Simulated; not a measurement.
# Timings for C6H2N2Se: r²SCAN, CCSD(T) and more

C6H2N2Se (SMILES N#Cc1c[se]cc1C#N) has 11 atoms, and is taken here as neutral and with spin multiplicity 1. A run at the CCSD(T)/def2-SVP level (154 basis functions) needed 61 s, on 4 threads of an Arm Neoverse V1.

Neighbour distances: C–Se 1.86 Å, C–N 1.16 Å, C–C 1.38 to 1.45 Å, C–H 1.09 Å. Single points, computed with an electronic-structure code. Hardware for each run: 4 threads of an Arm Neoverse V1.
- MP2 (def2-TZVPP, 324 functions; 17 frozen orbitals): 13 s; energy −2738.75047 hartree, correlation energy −1.56398 hartree
- CCSD(T) (def2-SVP, 154 functions; 17 frozen orbitals): 61 s; energy −2737.88457 hartree, correlation energy −1.38053 hartree

No cost ratio is given, since the runs differ in settings.

Another geometry was used too. Neighbour distances: C–Se 1.85 Å, C–N 1.15 Å, C–C 1.37 to 1.44 Å, C–H 1.08 Å. Single point, run with an electronic-structure code. Settings: def2-SVP (154 functions); no search from other starts. r²SCAN-D4 took 4.2 s on 2 threads of an Arm Neoverse V2. Result: energy −2740.09914 hartree, HOMO–LUMO gap 4.29 eV.

The CCSD(T)/def2-SVP run was launched with `dft run input.yaml --threads 4 --pin off --max-ram 7830MiB --events-out events.jsonl --progress --plain --runs-dir runs`.

Times are wall-clock times, each measured once on a host shared with other jobs, which makes it rough. The program was a development build of December 2026, and later builds may differ in speed. Unless noted, its times include a search for a lower state from other starts. The results hold for the settings shown, and need not be converged.
